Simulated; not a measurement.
Timings for Mg8Ga15O32: PBEsol and HSE06

The system is a supercell of composition Mg8Ga15O32 with a charge of −3 per cell. A run at the HSE06 level (55 atoms, 1×1×1 shifted k mesh) finished in 9.4 s, on one NVIDIA GB200 GPU and 8 threads of an Arm Neoverse V2.

Cell: 55 atoms, edges of 8.360 Å, angles of 90°, 10.62 Å³ per atom. Single point with forces, populations and analysis of states, run with an electronic-structure code. Settings: plane waves to 420 eV with PAW; a 1×1×1 shifted k mesh; no spin polarisation; symmetry off. HSE06 took 9.4 s on one NVIDIA GB200 GPU and 8 threads of an Arm Neoverse V2. Result: gap 5.81 eV, largest force 0.127 eV/Å.

Starting cell: 55 atoms, edges of 8.360 Å, angles of 90°, 10.62 Å³ per atom. Its atoms' positions may differ from those above. Relaxation of the atoms, run with an electronic-structure code. Further output: populations. Settings: plane waves to 420 eV with PAW; a 1×1×1 shifted k mesh; no spin polarisation; symmetry off. PBEsol took 4.2 s on one NVIDIA GB300 GPU and 8 threads of an Arm Neoverse V2. Result: gap 3.95 eV.

The HSE06 run was launched with:
    dft run in.yaml --threads 8 --pin off --max-ram 118750MiB --runs-dir r --events-out ev --progress --plain --backend cuda --devices 0, --max-vram 170GiB

Times are wall-clock times, each measured once on a host shared with other jobs, which makes it rough. Other jobs may have used the GPU too. The program was a development build of December 2026, and later builds may differ in speed. Gaps lie between the cell's highest filled and lowest empty level on the k mesh. The 1×1×1 mesh is coarse, and a denser one would cost more. The results hold for the settings shown, and need not be converged.
